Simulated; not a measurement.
# The cost of calculations on InSn9H16

InSn9H16 has 26 atoms, and is taken here with a charge of −1 and with spin multiplicity 1. A run at the PBE0-D4/def2-TZVP level (596 basis functions) finished in 12 s, on one NVIDIA H100 GPU and 2 threads of an AMD EPYC 7R13 (Zen 3). Every run below took under a minute.

Neighbour distances: Sn–Sn 2.82 to 2.83 Å, In–Sn 2.80 to 2.95 Å, Sn–H 1.74 to 1.75 Å, In–H 1.75 Å. Single points, computed with an electronic-structure code. Settings: def2-TZVP (596 functions); no search from other starts; density fitting; core potential. Each one ran with one NVIDIA H100 GPU and 2 threads of an AMD EPYC 7R13 (Zen 3).
- PBE-D4 (started from an earlier run): 9.5 s; energy −2128.69651 hartree, HOMO–LUMO gap 1.83 eV
- PBE0-D4: 12 s; energy −2128.80145 hartree, HOMO–LUMO gap 3.32 eV
- r²SCANh-D4 (started from an earlier run): 12 s; energy −2129.40572 hartree, HOMO–LUMO gap 2.70 eV

No ratio to PBE-D4 is drawn for PBE0-D4 or r²SCANh-D4, because of different settings or a start from an earlier run.

The PBE0-D4 run was launched with `dft run in.yaml --threads 2 --pin off --events-out ev --progress --plain --max-ram 32768MiB --backend cuda --devices 0, --max-vram 18GiB`.

Times are wall-clock times, each measured once on a shared host, where other jobs can slow it. Other jobs may have used the GPU too. The program was a development build of December 2026, and later builds may differ in speed. The results hold for the settings shown, and need not be converged.
